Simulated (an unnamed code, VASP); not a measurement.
# Sn9Se4S14: results and run times by method

The system is a slab of composition Sn9Se4S14. A run at the HSE06+SOC level (27 atoms, 2×2×1 k mesh) took 7.7 min in the unnamed code, on one NVIDIA GB300 GPU and 8 threads of an Arm Neoverse V2.

Cell: 27 atoms, edges of 11.039, 11.039 and 18.000 Å, angles of 90°, 90° and 120°. Single point with forces, populations and analysis of states, computed with the unnamed code. Settings: plane waves to 420 eV with fully relativistic PAW; a 2×2×1 k mesh; noncollinear spin. HSE06+SOC took 7.7 min on one NVIDIA GB300 GPU and 8 threads of an Arm Neoverse V2. Result: gap 2.09 eV, largest force 0.236 eV/Å.

The cell is the same as above. Single point with forces and stress, run with VASP 6.6.1. Settings: plane waves to 400 eV with PAW (S, Se, Sn_d); a 3×3×1 k mesh; no spin polarisation; PBEsol with 1 MPI rank on an AMD EPYC (Zen 5). Result: gap 1.33 eV, largest force 0.027 eV/Å.

The HSE06+SOC run was launched with `dft run in.yaml --threads 8 --pin off --max-ram 118750MiB --runs-dir r --events-out ev --progress --plain --backend cuda --devices 0,`.

Each time is the wall time of a single run on a shared host, where other jobs can slow it. Other jobs may have used the GPU too. The unnamed code was a development build of December 2026, and later builds may differ in speed. With spin, its times can include a search for a lower state. Gaps lie between the cell's highest filled and lowest empty level on the k mesh. The results hold for the settings shown, and need not be converged.
